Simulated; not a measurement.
# The cost of calculations on C7H4OS

C7H4OS (SMILES C#Cc1cscc1C=O) has 13 atoms, and is taken here as neutral and with spin multiplicity 1. A run at the CCSD(T)/def2-SVP level (150 basis functions) needed 89 s, on 2 threads of an Arm Neoverse V1. Every run below took under five minutes.

Neighbour distances: C–S 1.72 to 1.73 Å, C–O 1.21 Å, C–C 1.21 to 1.48 Å, C–H 1.07 to 1.12 Å. Single points, computed with an electronic-structure code. Each one ran with 2 threads of an Arm Neoverse V1.

| Method | Basis | Energy (hartree) | Correlation energy (hartree) | Wall time | Notes |
| --- | --- | --- | --- | --- | --- |
| MP2 | def2-TZVPP (346 functions) | −741.32738 | −1.47903 | 26 s | 13 frozen orbitals |
| CCSD(T) | def2-SVP (150 functions) | −740.61889 | −1.29889 | 89 s | 13 frozen orbitals |

No ratio is drawn from the two times, since the runs differ in settings.

Another geometry was used too. Neighbour distances: C–S 1.71 to 1.72 Å, C–O 1.20 Å, C–C 1.20 to 1.46 Å, C–H 1.05 to 1.11 Å. Single point, computed with an electronic-structure code. Settings: def2-SVP (150 functions); no search from other starts. r²SCAN-D4 took 4.8 s on 2 threads of an Arm Neoverse V1. Result: energy −741.87873 hartree, HOMO–LUMO gap 3.46 eV.

The CCSD(T)/def2-SVP run was launched with `dft run input.yaml --threads 2 --pin off --max-ram 5220MiB --events-out events.jsonl --progress --plain --runs-dir runs`.

Each time is the wall time of a single run on a shared host, where other jobs can slow it. The program was a development build of December 2026, and later builds may differ in speed. Unless noted, its times include a search for a lower state from other starts. The results hold for the settings shown, and need not be converged.
